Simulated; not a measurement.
# The cost of calculations on CH2MgOSi

CH2MgOSi has 6 atoms, and is taken here as neutral and with spin multiplicity 1. A run at the r²SCAN-D4/def2-SVP level (74 basis functions) finished in 1.4 s, on 2 threads of an Arm Neoverse V1. Every run below took under ten seconds.

Neighbour distances include: Mg–Si 2.49 Å, Si–O 1.59 Å, Mg–O 2.53 Å, Mg–C 2.22 Å. Single points, run with an electronic-structure code. Hardware for each run: 2 threads of an Arm Neoverse V1.

| Method | Basis | Energy (hartree) | Wall time | Notes |
| --- | --- | --- | --- | --- |
| r²SCAN-D4 | def2-SVP (74 functions) | −603.66116 | 1.4 s | no search from other starts |
| HF | STO-3G (30 functions) | −594.98879 | 0.12 s |  |

No ratio is drawn from the two times, since the runs differ in settings.

The r²SCAN-D4/def2-SVP run was launched with `dft run input.yaml --threads 2 --pin off --max-ram 4350MiB --events-out events.jsonl --progress --plain --runs-dir runs`.

Times are wall-clock times, each measured once on a shared host, where other jobs can slow it. The program was a development build of December 2026, and later builds may differ in speed. Unless noted, its times include a search for a lower state from other starts. Results belong to these settings; their convergence is not shown here.
